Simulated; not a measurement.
BH3TeO: results and run times by method

BH3TeO has 6 atoms, and is taken here with a charge of +1 and with spin multiplicity 2. A run at the CCSD(T)/def2-TZVPP level (154 basis functions) needed 3.1 min, on 2 threads of an Intel Xeon at 2.5 GHz. Every run below took under five minutes.

Neighbour distances include: B–Te 2.17 Å, B–O 1.35 Å, Te–H 1.65 Å, O–H 0.96 Å. Single points, computed with an electronic-structure code. Settings: unrestricted; core potential. Each run used 2 threads of an Intel Xeon at 2.5 GHz.

Method     Basis                       Energy (hartree)  Correlation energy (hartree)  Wall time  Notes
PBE-D4     def2-TZVPP (154 functions)  −369.54277        –                             6.5 s
r²SCAN-D4  def2-TZVPP (154 functions)  −369.72096        –                             12 s
B3LYP-D4   def2-TZVPP (154 functions)  −369.77061        –                             9.0 s
PBE0-D4    def2-TZVPP (154 functions)  −369.56519        –                             9.0 s
ωB97M-V    def2-TZVPP (154 functions)  −369.60077        –                             20 s
B2PLYP     def2-TZVPP (154 functions)  −369.41796        –                             19 s       6 frozen orbitals
MP2        def2-QZVPP (286 functions)  −369.06284        −0.95601                      34 s       6 frozen orbitals
CCSD(T)    def2-TZVPP (154 functions)  −368.89379        −0.79366                      3.1 min    6 frozen orbitals

No ratio to PBE-D4/def2-TZVPP is drawn for the higher levels, because of different settings or searches for a lower state.

The CCSD(T)/def2-TZVPP run was launched with:
    dft run in.yaml --threads 2 --pin off --events-out ev --progress --plain --max-ram 4352MiB

Each time is the wall time of a single run on a host shared with other jobs, which makes it rough. The times of the program are those of a development build of December 2026. Unless noted, its times include a search for a lower state from other starts. Results belong to these settings; their convergence is not shown here.
